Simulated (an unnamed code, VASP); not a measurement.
# How long does r²SCAN take for RuPt14?

The system is a slab of composition RuPt14. A relaxation of the atoms at the r²SCAN level (15 atoms, 9×9×1 k mesh) finished in 4.8 min in the unnamed code, on 4 threads of an Intel Xeon at 2.7 GHz.

Starting cell: 15 atoms, edges of 4.825, 4.825 and 21.099 Å, angles of 90°, 90° and 120°. Relaxation of the atoms, computed with the unnamed code. Settings: plane waves to 500 eV with PAW (an earlier set); a 9×9×1 k mesh; no spin polarisation. r²SCAN took 4.8 min on 4 threads of an Intel Xeon at 2.7 GHz. Result: no gap.

Another structure of this composition, at the start: 15 atoms, edges of 4.862, 4.862 and 21.168 Å, angles of 90°, 90° and 120°. Relaxation of the atoms, computed with VASP 6.6.1. Settings: plane waves to 450 eV with PAW (Pt, Ru_pv); a 6×6×1 k mesh; no spin polarisation; PBE. Result: no gap.

The r²SCAN run was launched with `dft run input.yaml --threads 4 --pin off --max-ram 12288MiB --backend cpu --events-out ev --progress --plain --runs-dir out`.

Times are wall-clock times, each measured once on a host shared with other jobs, which makes it rough. The times of the unnamed code are those of a development build of December 2026. The results hold for the settings shown, and need not be converged.
